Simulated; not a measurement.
# The cost of calculations on CH5ClGeOSi

CH5ClGeOSi (SMILES [CH3][Ge]1([Cl])[O][SiH2]1) has 10 atoms, and is taken here as neutral and with spin multiplicity 1. A run at the CCSD(T)/def2-TZVPP level (264 basis functions) took 3.0 min, on 4 threads of an Intel Xeon Platinum 8259CL (Cascade Lake). Every run below took under five minutes.

Neighbour distances include: Ge–Cl 2.16 Å, Ge–Si 2.26 Å, Ge–O 1.88 Å, Ge–C 1.94 Å. Single points, computed with an electronic-structure code. Hardware for each run: 4 threads of an Intel Xeon Platinum 8259CL (Cascade Lake).

| Method | Basis | Energy (hartree) | Correlation energy (hartree) | HOMO–LUMO gap (eV) | Dipole (D) | Wall time | Notes |
| --- | --- | --- | --- | --- | --- | --- | --- |
| PBE-D4 | def2-TZVPP (264 functions) | −2942.40375 | – | 3.66 | 2.57 | 3.6 s | also forces |
| r²SCAN-D4 | def2-TZVPP (264 functions) | −2943.06180 | – | 4.11 | 2.68 | 5.5 s | also forces |
| B3LYP-D4 | def2-TZVPP (264 functions) | −2943.28022 | – | 5.15 | 2.77 | 7.0 s | also forces |
| PBE0-D4 | def2-TZVPP (264 functions) | −2942.52511 | – | 5.58 | – | 4.6 s |  |
| ωB97X-V | def2-TZVPP (264 functions) | −2942.83961 | – | 9.80 | – | 9.5 s |  |
| B2PLYP | def2-TZVPP (264 functions) | −2942.47851 | – | – | – | 7.5 s | 21 frozen orbitals |
| MP2 | def2-QZVPP (493 functions) | −2940.94673 | −1.29379 | – | – | 31 s | 21 frozen orbitals |
| CCSD(T) | def2-TZVPP (264 functions) | −2940.63484 | −1.05111 | – | – | 3.0 min | 21 frozen orbitals |

At the same numerical settings on the same kind of machine, r²SCAN-D4/def2-TZVPP took about 1.5 times as long as PBE-D4/def2-TZVPP, and B3LYP-D4/def2-TZVPP about 2.0 times. No ratio to PBE-D4/def2-TZVPP is drawn for the other higher levels, since the runs differ in settings.

The CCSD(T)/def2-TZVPP run was launched with `dft run in.yaml --threads 4 --pin off --events-out ev --progress --plain --max-ram 10444MiB`.

Each time is the wall time of a single run on a host shared with other jobs, which makes it rough. The times of the program are those of a development build of December 2026. Unless noted, its times include a search for a lower state from other starts. The results hold for the settings shown, and need not be converged.
